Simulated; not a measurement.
# Timings for C2H4BFZn: HF and r²SCAN

C2H4BFZn has 9 atoms, and is taken here as neutral and with spin multiplicity 1. A run at the r²SCAN-D4/def2-SVP level (107 basis functions) needed 2.4 s, on 2 threads of an Intel Xeon at 2.7 GHz.

Neighbour distances include: Zn–B 2.11 Å, C–F 1.35 Å, C–C 1.33 Å, B–C 1.57 Å. Single points, run with an electronic-structure code. Each run used 2 threads of an Intel Xeon at 2.7 GHz.

| Method | Basis | Energy (hartree) | Wall time | Notes |
| --- | --- | --- | --- | --- |
| r²SCAN-D4 | def2-SVP (107 functions) | −1982.11638 | 2.4 s | no search from other starts |
| HF | STO-3G (42 functions) | −1956.74029 | 1.8 s |  |

No cost ratio is given, since the runs differ in settings.

The r²SCAN-D4/def2-SVP run was launched with `dft run input.yaml --threads 2 --pin off --max-ram 4350MiB --events-out events.jsonl --progress --plain --runs-dir runs`.

Times are wall-clock times, each measured once on a host shared with other jobs, which makes it rough. The program was a development build of December 2026, and later builds may differ in speed. Unless noted, its times include a search for a lower state from other starts. Results belong to these settings; their convergence is not shown here.
